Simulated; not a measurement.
# How long does r²SCAN take for Zr32TiO64?

The system is a supercell of composition Zr32TiO64 with a charge of +3 per cell. A run at the r²SCAN level (97 atoms, 1×1×1 k mesh) took 43 s, on 8 threads of an Arm Neoverse V2. Every run below took under a minute.

Cell: 97 atoms, edges of 10.241, 10.241 and 10.568 Å, angles of 90°, 11.43 Å³ per atom. Single points with forces, computed with an electronic-structure code. Settings: a 1×1×1 k mesh; spin-polarised; total moment held. Each one ran with 8 threads of an Arm Neoverse V2.

| Method | Basis | Gap (eV) | Largest force (eV/Å) | Net moment (μB) | Wall time | Notes |
| --- | --- | --- | --- | --- | --- | --- |
| PBE | PAW (an earlier set), 420 eV | 0.70 | 0.030 | 1.00 | 11 s | started from an earlier run |
| r²SCAN | PAW (an earlier set), 500 eV | 1.07 | 0.132 | 1.00 | 43 s |  |

No ratio is drawn from the two times, since the runs differ in settings.

The r²SCAN run was launched with `dft run input.yaml --threads 8 --pin off --max-ram 19783MiB --backend cpu --events-out ev --progress --plain --runs-dir out`.

Each time is the wall time of a single run on a host shared with other jobs, which makes it rough. The times of the program are those of a development build of December 2026. With spin, its times can include a search for a lower state. Gaps lie between the cell's highest filled and lowest empty level on the k mesh. Some runs may not have reached the lowest state. Results belong to these settings; their convergence is not shown here.
